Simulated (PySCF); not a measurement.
# What ωB97X and PBE0 cost for C4H8FO3

C4H8FO3 (SMILES COCCC([O-])(O)F) has 16 atoms, and is taken here with a charge of −1 and with spin multiplicity 1. An NMR calculation at the PBE0/pcSseg-1 level (176 basis functions) needed 29 s in PySCF, on 1 thread of an Arm Neoverse N1. Every run below took under a minute.

Neighbour distances include: C–F 1.56 Å, C–O 1.26 to 1.42 Å, C–C 1.50 to 1.54 Å, O–H 0.97 Å. NMR calculation, computed with PySCF 2.14.0 (with in-house routines). Settings: pcSseg-1 (176 functions); density fitting. PBE0 took 29 s on 1 thread of an Arm Neoverse N1. Result: mean C shielding 106.6 ppm, mean H shielding 28.72 ppm, HOMO–LUMO gap 6.02 eV.

The geometry is the same as above. Single point, run with PySCF 2.14.0 (with in-house routines). Settings: ma-def2-SVP (184 functions); density fitting; continuum solvent, dichloromethane. ωB97X-D3(BJ) took 18 s on 1 thread of an Arm Neoverse N1. Result: energy −482.68613 hartree, HOMO–LUMO gap 11.03 eV.

Times are wall-clock times, each measured once on a host shared with other jobs, which makes it rough. Results belong to these settings; their convergence is not shown here.
